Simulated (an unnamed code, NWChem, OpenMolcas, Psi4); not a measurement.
# C2F3N: results and run times by method

C2F3N has 6 atoms, and is taken here with a charge of +1 and with spin multiplicity 2. A run at the CCSD/cc-pVDZ level (84 basis functions) took 67 s in Psi4, on 1 thread of an AMD EPYC 9R45 (Zen 5).

Neighbour distances: C–F 1.33 Å, C–N 1.15 Å, C–C 1.48 Å. Single points, computed with Psi4 1.11. Settings: cc-pVDZ (84 functions); unrestricted.

| Method | Energy (hartree) | Correlation energy (hartree) | Wall time | Hardware | Notes |
| --- | --- | --- | --- | --- | --- |
| revPBE | −429.86396 | – | 68 s | 1 thread, Intel Xeon Platinum 8488C (Sapphire Rapids) | also forces |
| r²SCAN | −429.78506 | – | 1.9 min | 1 thread, Intel Xeon Platinum 8488C (Sapphire Rapids) | also forces |
| HF | −428.02199 | – | 6.0 s | 1 thread, AMD EPYC 9R45 (Zen 5) | also forces |
| B3LYP | −429.95806 | – | 39 s | 1 thread, Intel Xeon Platinum 8488C (Sapphire Rapids) | also forces |
| PBE0 | −429.53338 | – | 26 s | 1 thread, Intel Xeon Platinum 8488C (Sapphire Rapids) |  |
| ωB97M-V | −429.85755 | – | 2.1 min | 1 thread, Intel Xeon 6975P-C (Granite Rapids) |  |
| DSD-PBEP86 | −429.22431 | – | 21 s | 1 thread, AMD EPYC 9R14 (Zen 4) | 6 frozen orbitals; density fitting for correlation |
| MP2 | −428.91580 | −0.89381 | 4.8 s | 1 thread, AMD EPYC 9R45 (Zen 5) | 6 frozen orbitals |
| MP3 | −428.92385 | −0.90187 | 15 s | 1 thread, AMD EPYC 9R14 (Zen 4) | 6 frozen orbitals |
| CCSD | −428.95822 | −0.93623 | 67 s | 1 thread, AMD EPYC 9R45 (Zen 5) | 6 frozen orbitals |

On like hardware and at like settings, r²SCAN took about 1.7 times as long as revPBE. No ratio to revPBE is drawn for the other higher levels, since the runs differ in hardware or settings. ⟨S²⟩ of the unrestricted determinant reaches 1.10, against 0.75 for a pure spin state. MP2 gives 95 % of the correlation energy of CCSD. The T1 diagnostic reaches 0.054, so coupled cluster is less dependable here than usual.

The geometry is the same as above. Single points, computed with the unnamed code. Settings: cc-pVDZ (84 functions); unrestricted. Hardware for each run: 1 thread of an Arm Neoverse N1.

| Method | Energy (hartree) | Correlation energy (hartree) | Notes |
| --- | --- | --- | --- |
| PBE | −429.56423 | – |  |
| HF | −428.03226 | – |  |
| B3LYP | −429.96846 | – |  |
| MP2 | −428.93317 | −0.90091 | 6 frozen orbitals |
| RPA@PBE0 | −429.23681 | −1.26367 | 6 frozen orbitals |

No ratio to PBE is drawn for B3LYP, MP2 or RPA@PBE0, because of searches for a lower state.

The geometry is the same as above. Single points, run with OpenMolcas 26.06. Settings: cc-pVDZ (84 functions); unrestricted. Each run used 1 thread of an Arm Neoverse V2.

| Method | Energy (hartree) |
| --- | --- |
| PBE | −429.56423 |
| r²SCAN | −429.79116 |
| HF | −428.03226 |
| B3LYP | −429.96846 |

The geometry is the same as above. Single points, computed with NWChem 7.3.0. Settings: cc-pVDZ (84 functions); unrestricted. Each run used 1 thread of an AMD EPYC 7R43 (Zen 3).

| Method | Energy (hartree) | Notes |
| --- | --- | --- |
| ωB97X | −429.87047 |  |
| B2PLYP | −429.63184 | 6 frozen orbitals |

The CCSD run was launched with `psi4 -n 1 calc.in calc.out`.

Times are wall-clock times, each measured once on a shared host, where other jobs can slow it. Results belong to these settings; their convergence is not shown here.
